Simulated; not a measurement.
What PBE and CCSD(T) cost for H2SeBr

H2SeBr (SMILES [Br-].[SeH2]) has 4 atoms, and is taken here with a charge of −1 and with spin multiplicity 1. A run at the CCSD(T)/def2-TZVPPD level (148 basis functions) finished in 16 s, on 2 threads of an Arm Neoverse V1. Every run below took under a minute.

Neighbour distances: Se–H 1.47 to 1.57 Å. No bond of normal length joins Br and H2Se, which come within 2.06 Å. Single points, run with an electronic-structure code. Hardware for each run: 2 threads of an Arm Neoverse V1.

Method     Basis                        Energy (hartree)  Correlation energy (hartree)  Wall time  Notes
BLYP-D4    def2-TZVPPD (148 functions)  −4977.07189       –                             1.9 s
PBE-D4     def2-TZVPPD (148 functions)  −4976.25997       –                             1.6 s
B97M-V     def2-TZVPPD (148 functions)  −4976.10407       –                             8.5 s
r²SCAN-D4  def2-TZVPPD (148 functions)  −4976.98150       –                             3.7 s
HF         STO-3G (38 functions)        −4919.26444       –                             0.15 s
B3LYP-D4   def2-TZVPPD (148 functions)  −4977.08363       –                             2.9 s
HSE06-D4   def2-TZVPPD (148 functions)  −4976.43246       –                             3.0 s
ωB97M-V    def2-TZVPPD (148 functions)  −4976.71711       –                             9.0 s
B2PLYP     def2-TZVPPD (148 functions)  −4976.24290       –                             4.4 s      18 frozen orbitals
MP2        def2-QZVPPD (262 functions)  −4974.80264       −1.21034                      11 s       18 frozen orbitals
CCSD(T)    def2-TZVPPD (148 functions)  −4974.12089       −0.62420                      16 s       18 frozen orbitals

On like hardware and at like settings, ωB97M-V/def2-TZVPPD took about 5.5 times as long as PBE-D4/def2-TZVPPD, B2PLYP/def2-TZVPPD about 2.7 times and CCSD(T)/def2-TZVPPD about 9.4 times. No ratio to PBE-D4/def2-TZVPPD is drawn for MP2/def2-QZVPPD, since the runs differ in settings.

The CCSD(T)/def2-TZVPPD run was launched with:
    dft run in.yaml --threads 2 --pin off --events-out ev --progress --plain --max-ram 5222MiB

Each time is the wall time of a single run on a host shared with other jobs, which makes it rough. The program was a development build of December 2026, and later builds may differ in speed. Unless noted, its times include a search for a lower state from other starts. Results belong to these settings; their convergence is not shown here.
